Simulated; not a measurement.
What BHLYP and HSE06 cost for Ag4S2

Ag4S2 has 6 atoms, and is taken here as neutral and with spin multiplicity 1. A run at the HSE06/def2-SVP level (160 basis functions) finished in 3.6 s, on 4 threads of an Arm Neoverse V2. Every run below took under ten seconds.

Neighbour distances: Ag–Ag 2.99 to 3.41 Å, Ag–S 2.35 to 2.45 Å. Single points with forces, run with an electronic-structure code. Settings: def2-SVP (160 functions); no search from other starts; core potential. Each one ran with 4 threads of an Arm Neoverse V2.

Method            Energy (hartree)  Dipole (D)  Wall time
BHLYP-D3(BJ)-ATM  −1383.71986       0.01        6.0 s
HSE06             −1383.77862       0.01        3.6 s

No ratio is drawn from the two times, since the runs differ in settings.

The HSE06 run was launched with:
    dft run in.yaml --threads 4 --pin off --events-out ev --progress --plain --max-ram 4787MiB

Each time is the wall time of a single run on a host shared with other jobs, which makes it rough. The times of the program are those of a development build of December 2026. Results belong to these settings; their convergence is not shown here.
